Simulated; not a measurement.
C8H10: results and run times by method

C8H10 (SMILES C=CC1=C(C=C)CC1) has 18 atoms, and is taken here as neutral and with spin multiplicity 1. A run at the CCSD(T)/def2-TZVPP level (388 basis functions) took 33 s, on one NVIDIA H100 GPU and 2 threads of an AMD EPYC 7R13 (Zen 3).

Neighbour distances: C–C 1.34 to 1.56 Å, C–H 1.08 to 1.09 Å. Single points, run with an electronic-structure code. Each run used one NVIDIA H100 GPU and 2 threads of an AMD EPYC 7R13 (Zen 3).

Method     Basis                       Energy (hartree)  Correlation energy (hartree)  HOMO–LUMO gap (eV)  Dipole (D)  Wall time  Notes
BLYP-D4    def2-TZVPP (388 functions)  −310.78516        –                             2.97                –           7.0 s
revPBE-D4  def2-TZVPP (388 functions)  −310.86484        –                             3.00                –           7.0 s
B97M-V     def2-TZVPP (388 functions)  −310.92014        –                             3.29                –           8.0 s
r²SCAN-D4  def2-TZVPP (388 functions)  −310.71303        –                             3.22                0.18        6.5 s      also forces
BHLYP-D4   def2-TZVPP (388 functions)  −310.71898        –                             6.41                –           8.0 s
HSE06-D4   def2-TZVPP (388 functions)  −310.51201        –                             3.94                –           9.0 s
PBE0-D4    def2-TZVPP (388 functions)  −310.53117        –                             4.68                –           4.6 s
B2PLYP     def2-TZVPP (388 functions)  −310.61177        –                             –                   –           10 s       8 frozen orbitals
MP2        def2-QZVPP (756 functions)  −310.18041        −1.37238                      –                   –           13 s       8 frozen orbitals
RPA@PBE    def2-TZVPP (388 functions)  −310.82810        −2.10942                      –                   –           13 s       8 frozen orbitals
CCSD(T)    def2-TZVPP (388 functions)  −310.20530        −1.41067                      –                   –           33 s       8 frozen orbitals

No ratio to BLYP-D4/def2-TZVPP is drawn for the higher levels, because of different settings or a GPU on a shared host.

The CCSD(T)/def2-TZVPP run was launched with:
    dft run in.yaml --threads 2 --pin off --events-out ev --progress --plain --max-ram 32768MiB --backend cuda --devices 0, --max-vram 18GiB

Each time is the wall time of a single run on a shared host, where other jobs can slow it. Other jobs may have used the GPU too. The times of the program are those of a development build of December 2026. Unless noted, its times include a search for a lower state from other starts. Results belong to these settings; their convergence is not shown here.
